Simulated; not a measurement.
# The cost of calculations on ZrPNH5Cl2F

ZrPNH5Cl2F has 11 atoms, and is taken here as neutral and with spin multiplicity 1. A geometry optimisation at the B3LYP/def2-SVP level (138 basis functions) needed 31 s, on 4 threads of an Intel Xeon 6975P-C (Granite Rapids). Every run below took under five minutes.

Neighbour distances at the start include: Zr–Cl 2.37 to 2.38 Å, Zr–F 1.95 Å, Zr–N 2.00 Å, P–H 1.42 to 1.43 Å. No bond of normal length joins ZrNH2Cl2F and PH3, which come within 2.13 Å. Geometry optimisation, run with an electronic-structure code. Settings: def2-SVP (138 functions); core potential. B3LYP took 31 s on 4 threads of an Intel Xeon 6975P-C (Granite Rapids). Result: energy −1466.23681 hartree, dipole 3.52 D.

Neighbour distances at the start include: Zr–Cl 2.34 to 2.35 Å, Zr–F 1.89 Å, Zr–N 2.14 Å, P–H 1.43 Å. No bond of normal length joins ZrNH2Cl2F and PH3, which come within 2.27 Å. Geometry optimisation, run with an electronic-structure code. Settings: def2-SVP (138 functions); core potential. PBE0-D4 took 73 s on 4 threads of an Arm Neoverse V2. Result: energy −1465.57105 hartree, dipole 2.78 D.

The B3LYP run was launched with `dft run input.yaml --threads 4 --pin off --max-ram 5120MiB --backend cpu --events-out ev --progress --plain --runs-dir out`.

Each time is the wall time of a single run on a shared host, where other jobs can slow it. The program was a development build of December 2026, and later builds may differ in speed. Unless noted, its times include a search for a lower state from other starts. Results belong to these settings; their convergence is not shown here.
